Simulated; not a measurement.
# Timings for C5H3FN2S: r²SCAN, CCSD(T) and more

C5H3FN2S (SMILES Cc1snc(F)c1C#N) has 12 atoms, and is taken here as neutral and with spin multiplicity 1. A run at the CCSD(T)/def2-SVP level (145 basis functions) needed 40 s, on 4 threads of an Arm Neoverse V1. Every run below took under a minute.

Neighbour distances include: N–S 1.67 Å, C–S 1.72 Å, C–F 1.32 Å, C–N 1.17 to 1.30 Å. Single points, run with an electronic-structure code. Each one ran with 4 threads of an Arm Neoverse V1.
- MP2 (def2-TZVPP, 332 functions; 13 frozen orbitals): 15 s; energy −798.67465 hartree, correlation energy −1.58398 hartree
- CCSD(T) (def2-SVP, 145 functions; 13 frozen orbitals): 40 s; energy −797.83924 hartree, correlation energy −1.36206 hartree

No cost ratio is given, since the runs differ in settings.

Another geometry was used too. Neighbour distances include: N–S 1.63 Å, C–S 1.72 Å, C–F 1.32 Å, C–N 1.15 to 1.30 Å. Single point, computed with an electronic-structure code. Settings: def2-SVP (145 functions); no search from other starts. r²SCAN-D4 took 2.1 s on 4 threads of an Arm Neoverse V1. Result: energy −799.18284 hartree.

The CCSD(T)/def2-SVP run was launched with `dft run input.yaml --threads 4 --pin off --max-ram 7830MiB --events-out events.jsonl --progress --plain --runs-dir runs`.

Each time is the wall time of a single run on a host shared with other jobs, which makes it rough. The program was a development build of December 2026, and later builds may differ in speed. Unless noted, its times include a search for a lower state from other starts. The results hold for the settings shown, and need not be converged.
